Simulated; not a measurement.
# InBrCl2: results and run times by method

InBrCl2 has 4 atoms, and is taken here with a charge of −1 and with spin multiplicity 2. A run at the PBE0-D4/def2-TZVPD level (205 basis functions) finished in 31 s, on 4 threads of an Intel Xeon at 2.5 GHz, building on an earlier run.

Neighbour distances: In–Br 2.46 Å, In–Cl 2.33 Å. Single points, computed with an electronic-structure code. Settings: def2-TZVPD (205 functions); unrestricted; no search from other starts; core potential; started from an earlier run. Each run used 4 threads of an Intel Xeon at 2.5 GHz.
- PBE-D4: 18 s; energy −3684.18446 hartree
- r²SCAN-D4: 36 s; energy −3684.93654 hartree
- PBE0-D4: 31 s; energy −3684.34325 hartree

No ratio to PBE-D4 is drawn for r²SCAN-D4 or PBE0-D4, because of a start from an earlier run. The highest filled level lies above zero in at least one run, where the extra charge is then held only by the finite basis.

The PBE0-D4 run was launched with `dft run in.yaml --threads 4 --pin off --events-out ev --progress --plain --max-ram 3916MiB`.

Times are wall-clock times, each measured once on a shared host, where other jobs can slow it. The program was a development build of December 2026, and later builds may differ in speed. The results hold for the settings shown, and need not be converged.
